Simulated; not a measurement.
# C2H5NOSi at 11 levels of theory: results, times and hardware

C2H5NOSi (SMILES OC1N=C1[SiH3]) has 10 atoms, and is taken here as neutral and with spin multiplicity 1. A run at the CCSD(T)/def2-TZVPP level (236 basis functions) needed 2.7 min, on 4 threads of an Arm Neoverse N1.

Neighbour distances include: Si–C 1.86 Å, C–O 1.38 Å, C–N 1.27 to 1.48 Å, C–C 1.44 Å. Single points, computed with an electronic-structure code. Hardware for each run: 4 threads of an Arm Neoverse N1.

| Method | Basis | Energy (hartree) | Correlation energy (hartree) | HOMO–LUMO gap (eV) | Dipole (D) | Wall time | Notes |
| --- | --- | --- | --- | --- | --- | --- | --- |
| LDA | def2-TZVPP (236 functions) | −495.83108 | – | 3.70 | – | 1.7 s |  |
| revPBE-D4 | def2-TZVPP (236 functions) | −498.60643 | – | 3.79 | – | 2.7 s |  |
| B97M-V | def2-TZVPP (236 functions) | −498.59688 | – | 4.35 | – | 12 s |  |
| r²SCAN-D4 | def2-TZVPP (236 functions) | −498.56175 | – | 4.17 | 1.22 | 7.0 s | also forces |
| CAM-B3LYP-D4 | def2-TZVPP (236 functions) | −498.62124 | – | 8.82 | – | 4.7 s |  |
| HSE06-D4 | def2-TZVPP (236 functions) | −498.32968 | – | 5.41 | – | 4.4 s |  |
| PBE0-D4 | def2-TZVPP (236 functions) | −498.34726 | – | 6.20 | – | 3.9 s |  |
| B2PLYP | def2-TZVPP (236 functions) | −498.42058 | – | – | – | 8.5 s | 9 frozen orbitals |
| MP2 | def2-QZVPP (448 functions) | −497.86076 | −0.93649 | – | – | 32 s | 9 frozen orbitals |
| RPA@PBE | def2-TZVPP (236 functions) | −498.25851 | −1.41111 | – | – | 7.0 s | 9 frozen orbitals |
| CCSD(T) | def2-TZVPP (236 functions) | −497.85015 | −0.94434 | – | – | 2.7 min | 9 frozen orbitals |

With matching settings and hardware, B2PLYP/def2-TZVPP took about 5.0 times as long as LDA/def2-TZVPP, RPA@PBE/def2-TZVPP about 4.1 times and CCSD(T)/def2-TZVPP about 95 times. No ratio to LDA/def2-TZVPP is drawn for r²SCAN-D4/def2-TZVPP or MP2/def2-QZVPP, since the runs differ in settings.

The CCSD(T)/def2-TZVPP run was launched with `dft run in.yaml --threads 4 --pin off --events-out ev --progress --plain --max-ram 10444MiB`.

Times are wall-clock times, each measured once on a host shared with other jobs, which makes it rough. The program was a development build of December 2026, and later builds may differ in speed. Unless noted, its times include a search for a lower state from other starts. The results hold for the settings shown, and need not be converged.
